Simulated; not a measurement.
# C2H2Sn at 2 levels of theory: results, times and hardware

C2H2Sn (SMILES C=[C]=[Sn]) has 5 atoms, and is taken here as neutral and with spin multiplicity 3, which need not be its ground state. A run at the r²SCAN-D4/def2-SVP level (64 basis functions) finished in 5.1 s, on 1 thread of an Intel Xeon at 2.5 GHz (Skylake/Cascade Lake). Every run below took under ten seconds.

Neighbour distances: Sn–C 2.07 Å, C–C 1.31 Å, C–H 1.08 Å. Single points, computed with an electronic-structure code. Settings: unrestricted. Each run used 1 thread of an Intel Xeon at 2.5 GHz (Skylake/Cascade Lake).
- r²SCAN-D4 (def2-SVP, 64 functions; no search from other starts; core potential): 5.1 s; energy −291.57063 hartree
- HF (STO-3G, 39 functions): 7.2 s; energy −6039.11637 hartree

No cost ratio is given, since the runs differ in settings. ⟨S²⟩ of the unrestricted determinant reaches 2.23, against 2.00 for a pure spin state.

The r²SCAN-D4/def2-SVP run was launched with `dft run input.yaml --threads 1 --pin off --max-ram 2610MiB --events-out events.jsonl --progress --plain --runs-dir runs`.

Times are wall-clock times, each measured once on a shared host, where other jobs can slow it. The times of the program are those of a development build of December 2026. Unless noted, its times include a search for a lower state from other starts. Results belong to these settings; their convergence is not shown here.
